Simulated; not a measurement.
CHOSi at 12 levels of theory: results, times and hardware

CHOSi has 4 atoms, and is taken here as neutral and with spin multiplicity 2. A run at the CCSD(T)/def2-QZVPP level (214 basis functions) took 85 s, on 4 threads of an Arm Neoverse N1. Every run below took under five minutes.

Neighbour distances: Si–C 1.84 Å, C–O 1.14 Å, Si–H 1.52 Å. Single points, run with an electronic-structure code. Settings: unrestricted.

Method    Basis                       Energy (hartree)  Correlation energy (hartree)  Dipole (D)  Wall time  Hardware                                            Notes
PBE       cc-pVDZ (51 functions)      −403.09154        –                             –           1.3 s      1 thread, Arm Neoverse V1
B97M-V    cc-pVDZ (51 functions)      −403.26956        –                             –           6.0 s      1 thread, Arm Neoverse V1
r²SCAN    cc-pVDZ (51 functions)      −403.27675        –                             0.37        3.6 s      1 thread, Arm Neoverse V1                           also forces
HF        cc-pVDZ (51 functions)      −402.19119        –                             –           0.72 s     1 thread, Arm Neoverse V1
B3LYP     cc-pVDZ (51 functions)      −403.37926        –                             –           1.7 s      1 thread, Arm Neoverse V1
HSE06     cc-pVDZ (51 functions)      −403.09994        –                             –           2.0 s      1 thread, Arm Neoverse V1
PBE0      cc-pVDZ (51 functions)      −403.11117        –                             0.36        2.1 s      1 thread, Arm Neoverse V1                           also forces
B2PLYP    cc-pVDZ (51 functions)      −403.13397        –                             –           2.2 s      1 thread, Arm Neoverse V1                           7 frozen orbitals
RPA@PBE   cc-pVDZ (51 functions)      −402.77095        −0.61165                      –           1.6 s      1 thread, Arm Neoverse V1                           7 frozen orbitals
CCSD(T)   cc-pVDZ (51 functions)      −402.60837        −0.41718                      –           9.0 s      1 thread, Arm Neoverse V1                           7 frozen orbitals; also forces
CCSD(T)   def2-TZVPP (118 functions)  −402.74499        −0.50738                      –           13 s       1 × NVIDIA H100 + 2 threads, AMD EPYC 7R13 (Zen 3)  7 frozen orbitals
CCSD(T)   def2-QZVPP (214 functions)  −402.78933        −0.53831                      –           85 s       4 threads, Arm Neoverse N1                          7 frozen orbitals
CCSDT(Q)  cc-pVDZ (51 functions)      −402.61138        −0.42018                      –           77 s       1 thread, Arm Neoverse V1                           7 frozen orbitals

No ratio to PBE/cc-pVDZ is drawn for the higher levels, because of different hardware or settings or searches for a lower state. CCSDT(Q)/cc-pVDZ lies 3.01 millihartree below CCSD(T)/cc-pVDZ.

Another geometry was used too. Neighbour distances: Si–C 1.88 Å, C–O 1.15 Å, Si–H 1.47 Å. The geometry need not be a minimum. Single points, computed with an electronic-structure code. Settings: unrestricted. Hardware for each run: 1 thread of an Arm Neoverse V1.

Method  Basis                   Energy (hartree)  Correlation energy (hartree)  Wall time  Notes
PBE     cc-pVDZ (51 functions)  −403.09057        –                             1.3 s
MP2     6-31G (33 functions)    −402.32969        −0.26175                      0.51 s     7 frozen orbitals

No ratio is drawn from the two times, since the runs differ in settings.

The CCSD(T)/def2-QZVPP run was launched with:
    dft run in.yaml --threads 4 --pin off --events-out ev --progress --plain --max-ram 9574MiB

Each time is the wall time of a single run on a shared host, where other jobs can slow it. Other jobs may have used the GPU too. The program was a development build of December 2026, and later builds may differ in speed. Unless noted, its times include a search for a lower state from other starts. Results belong to these settings; their convergence is not shown here.
